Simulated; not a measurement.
# ZrHBrCl3F at 2 levels of theory: results, times and hardware

ZrHBrCl3F has 7 atoms, and is taken here as neutral and with spin multiplicity 1. A geometry optimisation at the PBE0/def2-SVP level (136 basis functions) took 43 s, on 4 threads of an Arm Neoverse V2. Every run below took under a minute.

Neighbour distances at the start: Zr–Cl 2.32 to 2.48 Å, Zr–F 1.87 Å, Br–H 1.50 Å. No bond of normal length joins ZrCl3F and HBr, which come within 2.57 Å. Geometry optimisation, computed with an electronic-structure code. Settings: def2-SVP (136 functions); core potential. PBE0 took 43 s on 4 threads of an Arm Neoverse V2. Result: energy −4100.90630 hartree, dipole 2.71 D.

Neighbour distances at the start: Zr–Cl 2.35 to 2.36 Å, Zr–F 1.96 Å, Br–H 1.51 Å. No bond of normal length joins ZrCl3F and HBr, which come within 2.12 Å. Geometry optimisation, run with an electronic-structure code. Settings: def2-SVP (136 functions); core potential. BLYP took 24 s on 4 threads of an Arm Neoverse V2. Result: energy −4101.74048 hartree, dipole 1.10 D.

The PBE0 run was launched with `dft run input.yaml --threads 4 --pin off --max-ram 5120MiB --backend cpu --events-out ev --progress --plain --runs-dir out`.

Times are wall-clock times, each measured once on a shared host, where other jobs can slow it. The program was a development build of December 2026, and later builds may differ in speed. Unless noted, its times include a search for a lower state from other starts. Results belong to these settings; their convergence is not shown here.
